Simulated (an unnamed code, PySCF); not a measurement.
# How long does CCSD(T) take for C4H10S2Si?

C4H10S2Si (SMILES CC[SiH]1SCCS1) has 17 atoms, and is taken here as neutral and with spin multiplicity 1. A run at the CCSD(T)/def2-SVP level (160 basis functions) took 38 s in the unnamed code, on 4 threads of an Arm Neoverse V1.

Neighbour distances include: Si–S 2.16 Å, C–S 1.83 Å, Si–C 1.88 Å, C–C 1.51 to 1.52 Å. Single points, computed with the unnamed code. Each one ran with 4 threads of an Arm Neoverse V1.

| Method | Basis | Energy (hartree) | Correlation energy (hartree) | Wall time | Notes |
| --- | --- | --- | --- | --- | --- |
| MP2 | def2-TZVPP (390 functions) | −1242.61349 | −1.16485 | 14 s | 19 frozen orbitals |
| CCSD(T) | def2-SVP (160 functions) | −1241.93920 | −1.04301 | 38 s | 19 frozen orbitals |

No cost ratio is given, since the runs differ in settings.

Another geometry was used too. Neighbour distances include: Si–S 2.15 to 2.16 Å, C–S 1.82 to 1.83 Å, Si–C 1.90 Å, C–C 1.51 to 1.52 Å. NMR calculation, run with PySCF 2.14.0 (with in-house routines). Settings: pcSseg-1 (190 functions); density fitting; PBE0. Result: mean C shielding 159.2 ppm, mean H shielding 29.43 ppm, HOMO–LUMO gap 6.65 eV.

Another geometry was used too. Neighbour distances include: Si–S 2.15 Å, C–S 1.82 to 1.83 Å, Si–C 1.90 Å, C–C 1.51 to 1.53 Å. Single point, run with the unnamed code. Settings: def2-SVP (160 functions); no search from other starts. r²SCAN-D4 took 2.8 s on 4 threads of an Arm Neoverse V1. Result: energy −1243.76101 hartree.

The CCSD(T)/def2-SVP run was launched with `dft run input.yaml --threads 4 --pin off --max-ram 7830MiB --events-out events.jsonl --progress --plain --runs-dir runs`.

Each time is the wall time of a single run on a host shared with other jobs, which makes it rough. The unnamed code was a development build of December 2026, and later builds may differ in speed. Unless noted, its times include a search for a lower state from other starts. Results belong to these settings; their convergence is not shown here.
